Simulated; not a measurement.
# How long does PBE0 take for C7H15AlO?

C7H15AlO has 24 atoms, and is taken here with a charge of −1 and with spin multiplicity 2. A run at the PBE0-D4/def2-TZVP level (375 basis functions) needed 2.3 min, on 4 threads of an Arm Neoverse V2. Every run below took under five minutes.

Neighbour distances: Al–C 2.00 to 2.11 Å, C–O 1.14 Å, C–C 1.53 to 1.54 Å, C–H 1.11 to 1.12 Å. Single points, computed with an electronic-structure code. Settings: def2-TZVP (375 functions); unrestricted; no search from other starts. Hardware for each run: 4 threads of an Arm Neoverse V2.
- PBE-D4 (started from an earlier run): 30 s; energy −592.97877 hartree
- CAM-B3LYP-D4 (started from an earlier run): 2.1 min; energy −593.40303 hartree
- PBE0-D4: 2.3 min; energy −593.04361 hartree

No ratio to PBE-D4 is drawn for CAM-B3LYP-D4 or PBE0-D4, because of different settings or a start from an earlier run. The highest filled level lies above zero in at least one run, where the extra charge is then held only by the finite basis.

The PBE0-D4 run was launched with `dft run in.yaml --threads 4 --pin off --events-out ev --progress --plain --max-ram 6963MiB`.

Each time is the wall time of a single run on a host shared with other jobs, which makes it rough. The program was a development build of December 2026, and later builds may differ in speed. The results hold for the settings shown, and need not be converged.
